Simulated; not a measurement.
# Ta6N6 at 2 levels of theory: results, times and hardware

The system is a slab of composition Ta6N6. A relaxation of the atoms at the r²SCAN level (12 atoms, 11×11×1 k mesh) needed 3.5 min, on 1 thread of an AMD EPYC 9R45 (Zen 5).

Starting cell: 12 atoms, edges of 3.093, 3.093 and 24.937 Å, angles of 90°. Relaxation of the atoms, computed with an electronic-structure code. Further output: fields on a grid. Settings: plane waves to 420 eV with PAW (an earlier set); a 12×12×1 k mesh; no spin polarisation. PBEsol took 1.7 min on 4 threads of an Intel Xeon Platinum 8259CL (Cascade Lake). Result: no gap.

Another structure of this composition, at the start: 12 atoms, edges of 3.109, 3.109 and 25.991 Å, angles of 90°. Relaxation of the atoms, run with an electronic-structure code. Further output: fields on a grid. Settings: plane waves to 500 eV with PAW; an 11×11×1 k mesh; no spin polarisation. r²SCAN took 3.5 min on 1 thread of an AMD EPYC 9R45 (Zen 5). Result: no gap.

The r²SCAN run was launched with `dft run input.yaml --threads 1 --pin off --max-ram 2560MiB --backend cpu --events-out ev --progress --plain --runs-dir out`.

Times are wall-clock times, each measured once on a shared host, where other jobs can slow it. The times of the program are those of a development build of December 2026. The results hold for the settings shown, and need not be converged.
